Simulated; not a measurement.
# C4H4Zn at 2 levels of theory: results, times and hardware

C4H4Zn (SMILES C#CC=[CH][ZnH]) has 9 atoms, and is taken here as neutral and with spin multiplicity 1. A run at the r²SCAN-D4/def2-SVP level (107 basis functions) took 3.3 s, on 2 threads of an Intel Xeon at 2.5 GHz (Skylake/Cascade Lake).

Neighbour distances: Zn–C 1.98 Å, C–C 1.20 to 1.41 Å, Zn–H 1.53 Å, C–H 1.05 to 1.09 Å. Single points, computed with an electronic-structure code. Each one ran with 2 threads of an Intel Xeon at 2.5 GHz (Skylake/Cascade Lake).

| Method | Basis | Energy (hartree) | HOMO–LUMO gap (eV) | Wall time | Notes |
| --- | --- | --- | --- | --- | --- |
| r²SCAN-D4 | def2-SVP (107 functions) | −1933.62131 | 4.36 | 3.3 s | no search from other starts |
| HF | STO-3G (42 functions) | −1908.98015 | – | 1.5 s |  |

No cost ratio is given, since the runs differ in settings.

The r²SCAN-D4/def2-SVP run was launched with `dft run input.yaml --threads 2 --pin off --max-ram 4350MiB --events-out events.jsonl --progress --plain --runs-dir runs`.

Each time is the wall time of a single run on a shared host, where other jobs can slow it. The times of the program are those of a development build of December 2026. Unless noted, its times include a search for a lower state from other starts. The results hold for the settings shown, and need not be converged.
